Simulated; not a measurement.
# Timings for CH2LiZn: PBE, CCSD(T) and more

CH2LiZn has 5 atoms, and is taken here with a charge of +1 and with spin multiplicity 1. A run at the CCSD(T)/def2-TZVPP level (142 basis functions) needed 8.0 s, on 2 threads of an Arm Neoverse V2. Every run below took under ten seconds.

Neighbour distances: Zn–C 1.96 Å, Li–C 2.02 Å, C–H 1.10 Å. Single points, run with an electronic-structure code. Settings: def2-TZVPP (142 functions). Each run used 2 threads of an Arm Neoverse V2.
- PBE-D4: 1.5 s; energy −1825.61865 hartree
- r²SCAN-D4: 3.0 s; energy −1825.91263 hartree
- B3LYP-D4: 2.1 s; energy −1826.02577 hartree
- PBE0-D4: 1.9 s; energy −1825.64148 hartree, HOMO–LUMO gap 4.06 eV
- ωB97M-V: 7.0 s; energy −1825.82899 hartree
- CCSD(T) (10 frozen orbitals): 8.0 s; energy −1824.73390 hartree, correlation energy −0.70230 hartree

With matching settings and hardware, r²SCAN-D4 took about 2.0 times as long as PBE-D4, ωB97M-V about 4.6 times and CCSD(T) about 5.3 times.

The CCSD(T) run was launched with `dft run in.yaml --threads 2 --pin off --events-out ev --progress --plain --max-ram 4352MiB`.

Each time is the wall time of a single run on a shared host, where other jobs can slow it. The times of the program are those of a development build of December 2026. Unless noted, its times include a search for a lower state from other starts. The results hold for the settings shown, and need not be converged.
